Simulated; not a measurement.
# The cost of calculations on C6H7BO

C6H7BO (SMILES BC1=CC=C(C=O)C1) has 15 atoms, and is taken here as neutral and with spin multiplicity 1. A run at the CCSD(T)/def2-SVP level (147 basis functions) took 93 s, on 2 threads of an Arm Neoverse V1. Every run below took under five minutes.

Neighbour distances include: C–O 1.21 Å, C–C 1.37 to 1.51 Å, B–C 1.53 Å, C–H 1.09 to 1.12 Å. Single points, computed with an electronic-structure code. Each one ran with 2 threads of an Arm Neoverse V1.

| Method | Basis | Energy (hartree) | Correlation energy (hartree) | Wall time | Notes |
| --- | --- | --- | --- | --- | --- |
| MP2 | def2-TZVPP (346 functions) | −332.17714 | −1.27277 | 25 s | 8 frozen orbitals |
| CCSD(T) | def2-SVP (147 functions) | −331.67691 | −1.14230 | 93 s | 8 frozen orbitals |

No ratio is drawn from the two times, since the runs differ in settings.

Another geometry was used too. Neighbour distances include: C–O 1.21 Å, C–C 1.36 to 1.50 Å, B–C 1.53 Å, C–H 1.08 to 1.11 Å. Single point, computed with an electronic-structure code. Settings: def2-SVP (147 functions); no search from other starts. r²SCAN-D4 took 4.2 s on 2 threads of an Arm Neoverse V1. Result: energy −332.42991 hartree, HOMO–LUMO gap 2.50 eV.

The CCSD(T)/def2-SVP run was launched with `dft run input.yaml --threads 2 --pin off --max-ram 5220MiB --events-out events.jsonl --progress --plain --runs-dir runs`.

Each time is the wall time of a single run on a shared host, where other jobs can slow it. The times of the program are those of a development build of December 2026. Unless noted, its times include a search for a lower state from other starts. The results hold for the settings shown, and need not be converged.
